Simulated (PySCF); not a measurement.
# C7H13B: results and run times by method

C7H13B (SMILES BC1CCCC(=C)C1) has 21 atoms, and is taken here as neutral and with spin multiplicity 1. An NMR calculation at the PBE0/pcSseg-1 level (201 basis functions) finished in 63 s in PySCF, on 1 thread of an Arm Neoverse N1. Every run below took under five minutes.

Neighbour distances: C–C 1.34 to 1.55 Å, B–C 1.56 Å, C–H 1.09 to 1.11 Å, B–H 1.21 Å. NMR calculations, run with PySCF 2.14.0 (with in-house routines). Settings: pcSseg-1 (201 functions); density fitting. Each run used 1 thread of an Arm Neoverse N1.

| Method | Mean C shielding (ppm) | Mean H shielding (ppm) | HOMO–LUMO gap (eV) | Wall time | Notes |
| --- | --- | --- | --- | --- | --- |
| PBE0 | 120.9 | 28.15 | 5.70 | 63 s | also field gradients |
| ωB97X-D | 121.6 | 28.36 | 9.46 | 72 s |  |

No ratio is drawn from the two times, since the runs differ in settings.

Times are wall-clock times, each measured once on a host shared with other jobs, which makes it rough. Results belong to these settings; their convergence is not shown here.
